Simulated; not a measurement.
# What PBE and PBE0 cost for Li11F11

Li11F11 has 22 atoms, and is taken here with a charge of +1 and with spin multiplicity 2. A run at the PBE0-D4/def2-SVP level (253 basis functions) finished in 88 s, on 4 threads of an Arm Neoverse V2. Every run below took under ten minutes.

Neighbour distances: Li–F 1.76 to 1.83 Å, Li–Li 2.41 to 3.18 Å. Single points, computed with an electronic-structure code. Settings: def2-SVP (253 functions); unrestricted; no search from other starts. Each one ran with 4 threads of an Arm Neoverse V2.
- BLYP-D4 (started from an earlier run): 38 s; energy −1181.27889 hartree
- PBE-D4 (started from an earlier run): 42 s; energy −1180.05404 hartree
- PBE0-D4: 88 s; energy −1180.05238 hartree

No ratio to PBE-D4 is drawn for PBE0-D4, since the runs differ in settings.

The starting geometry is the same as above. Geometry optimisation, computed with an electronic-structure code. Settings: def2-SVP (253 functions); unrestricted; no search from other starts. r²SCAN-D4 took 6.4 min on 4 threads of an Arm Neoverse V2. Result: energy −1180.84002 hartree.

The PBE0-D4 run was launched with `dft run in.yaml --threads 4 --pin off --events-out ev --progress --plain --max-ram 6963MiB`.

Times are wall-clock times, each measured once on a shared host, where other jobs can slow it. The times of the program are those of a development build of December 2026. Results belong to these settings; their convergence is not shown here.
